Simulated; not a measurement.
# What PBE and HSE06 cost for W18Se35S

The system is a supercell of composition W18Se35S. A run at the HSE06 level (54 atoms, 1×1×1 shifted k mesh) finished in 37 s, on one NVIDIA H100 GPU and 2 threads of an AMD EPYC 7R13 (Zen 3), building on an earlier run.

Cell: 54 atoms, edges of 9.750, 9.750 and 12.826 Å, angles of 90°, 90° and 120°, 19.55 Å³ per atom. Single points with forces, run with an electronic-structure code. Settings: a 1×1×1 shifted k mesh; no spin polarisation. Each one ran with one NVIDIA H100 GPU and 2 threads of an AMD EPYC 7R13 (Zen 3).
- PBE (plane waves to 550 eV with PAW (an earlier set)): 7.9 s; gap 1.66 eV, largest force 0.016 eV/Å
- r²SCAN (plane waves to 500 eV with PAW (an earlier set)): 7.6 s; gap 1.81 eV, largest force 0.389 eV/Å
- HSE06 (plane waves to 420 eV with PAW (an earlier set); started from an earlier run; also populations and analysis of states): 37 s; largest force 0.578 eV/Å

No ratio to PBE is drawn for r²SCAN or HSE06, since the runs differ in settings. At one k point in this cell, the results of HSE06 may be off.

Each time is the wall time of a single run on a shared host, where other jobs can slow it. Other jobs may have used the GPU too. The times of the program are those of a development build of December 2026. Gaps lie between the cell's highest filled and lowest empty level on the k mesh. The 1×1×1 mesh is coarse, and a denser one would cost more. The results hold for the settings shown, and need not be converged.
